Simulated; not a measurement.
# What PBE and PBE0 cost for Si6F6

Si6F6 has 12 atoms, and is taken here with a charge of +1 and with spin multiplicity 2. A run at the PBE0-D4/def2-TZVP level (408 basis functions) took 3.1 min, on 4 threads of an Arm Neoverse V1. Every run below took under five minutes.

Neighbour distances: Si–Si 2.38 to 2.42 Å, Si–F 1.63 Å. Single points, computed with an electronic-structure code. Settings: def2-TZVP (408 functions); unrestricted; no search from other starts. Hardware for each run: 4 threads of an Arm Neoverse V1.

| Method | Energy (hartree) | Wall time | Notes |
| --- | --- | --- | --- |
| PBE-D4 | −2334.95641 | 68 s | started from an earlier run |
| BHLYP-D4 | −2336.12481 | 2.0 min | started from an earlier run |
| PBE0-D4 | −2335.07212 | 3.1 min |  |

No ratio to PBE-D4 is drawn for BHLYP-D4 or PBE0-D4, because of different settings or a start from an earlier run.

The PBE0-D4 run was launched with `dft run in.yaml --threads 4 --pin off --events-out ev --progress --plain --max-ram 6963MiB`.

Each time is the wall time of a single run on a host shared with other jobs, which makes it rough. The times of the program are those of a development build of December 2026. The results hold for the settings shown, and need not be converged.
